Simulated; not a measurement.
# Timings for CH2NO: PBE, full CI and more

CH2NO (SMILES [NH]C=O) has 5 atoms, and is taken here as neutral and with spin multiplicity 4, which need not be its ground state. A run at the full CI/STO-3G level (17 basis functions) finished in 42 s, on 1 thread of an Arm Neoverse V2. Every run below took under five minutes.

Neighbour distances: C–O 1.24 Å, C–N 1.29 Å, N–H 1.01 Å, C–H 1.09 Å. Single points, run with an electronic-structure code. Settings: STO-3G (17 functions); unrestricted. Each one ran with 1 thread of an Arm Neoverse V2.

| Method | Energy (hartree) | Correlation energy (hartree) | Wall time | Notes |
| --- | --- | --- | --- | --- |
| PBE | −166.56077 | – | 1.3 s |  |
| revPBE | −166.71995 | – | 1.3 s |  |
| r²SCAN | −166.68907 | – | 3.3 s |  |
| HF | −165.91958 | – | 0.12 s |  |
| B3LYP | −166.73693 | – | 1.4 s |  |
| PBE0 | −166.58343 | – | 1.4 s |  |
| ωB97M-V | −166.72702 | – | 22 s |  |
| B2PLYP | −166.49503 | – | 1.9 s | 3 frozen orbitals |
| MP2 | −165.99789 | −0.07831 | 0.16 s | 3 frozen orbitals |
| RPA@PBE | −166.13433 | −0.27349 | 1.9 s | 3 frozen orbitals |
| CCSD(T) | −166.03836 | −0.11878 | 0.28 s | 3 frozen orbitals |
| CCSDT | −166.03950 | −0.11993 | 1.2 s | 3 frozen orbitals |
| CCSDT(Q) | −166.03980 | −0.12022 | 1.6 s | 3 frozen orbitals |
| CCSDTQ | −166.03988 | −0.12030 | 78 s | 3 frozen orbitals |
| full CI | −166.03986 | – | 42 s | 3 frozen orbitals |

No ratio to PBE is drawn for the higher levels, because of different settings or searches for a lower state. CCSDTQ lies 1.52 millihartree below CCSD(T). The T1 diagnostic reaches 0.053, so coupled cluster is less dependable here than usual.

The full CI run was launched with `dft run input.yaml --threads 1 --pin off --max-ram 2610MiB --events-out events.jsonl --progress --plain --runs-dir runs`.

Times are wall-clock times, each measured once on a shared host, where other jobs can slow it. The program was a development build of December 2026, and later builds may differ in speed. Unless noted, its times include a search for a lower state from other starts. Results belong to these settings; their convergence is not shown here.
